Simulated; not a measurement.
# Timings for C8Li: PBE, CCSD(T) and more

C8Li has 9 atoms, and is taken here with a charge of −1 and with spin multiplicity 1. A run at the CCSD(T)/def2-SVPD level (172 basis functions) finished in 81 s, on 4 threads of an Arm Neoverse V1, building on an earlier run. Every run below took under five minutes.

Neighbour distances: C–C 1.26 to 1.46 Å, Li–C 2.03 to 2.40 Å. Single points, run with an electronic-structure code. Settings: no search from other starts. Each run used 4 threads of an Arm Neoverse V1.

| Method | Basis | Energy (hartree) | Correlation energy (hartree) | HOMO–LUMO gap (eV) | Wall time | Notes |
| --- | --- | --- | --- | --- | --- | --- |
| PBE-D4 | def2-TZVPD (313 functions) | −311.82372 | – | 1.94 | 5.5 s | started from an earlier run; also forces |
| r²SCAN-D4 | def2-TZVPD (313 functions) | −312.02916 | – | 2.23 | 9.0 s | started from an earlier run |
| HF | STO-3G (45 functions) | −305.98637 | – | 8.08 | 0.20 s |  |
| HSE06-D4 | def2-TZVPD (313 functions) | −311.78959 | – | 2.69 | 7.0 s | started from an earlier run |
| PBE0-D4 | def2-TZVPD (313 functions) | −311.80595 | – | 3.41 | 8.5 s | started from an earlier run |
| r²SCAN0-D4 | def2-TZVPD (313 functions) | −311.96188 | – | 3.62 | 11 s | started from an earlier run |
| PBE-QIDH | def2-TZVPD (313 functions) | −311.74331 | – | – | 13 s | 8 frozen orbitals; started from an earlier run |
| MP2 | def2-TZVPD (313 functions) | −311.43795 | −1.30351 | – | 18 s | 8 frozen orbitals; started from an earlier run |
| CCSD(T) | def2-SVPD (172 functions) | −310.97284 | −1.17721 | – | 81 s | 8 frozen orbitals; started from an earlier run |

No ratio to PBE-D4/def2-TZVPD is drawn for the higher levels, since the runs differ in settings.

The CCSD(T)/def2-SVPD run was launched with `dft run in.yaml --threads 4 --pin off --events-out ev --progress --plain --max-ram 4787MiB`.

Times are wall-clock times, each measured once on a host shared with other jobs, which makes it rough. The program was a development build of December 2026, and later builds may differ in speed. The results hold for the settings shown, and need not be converged.
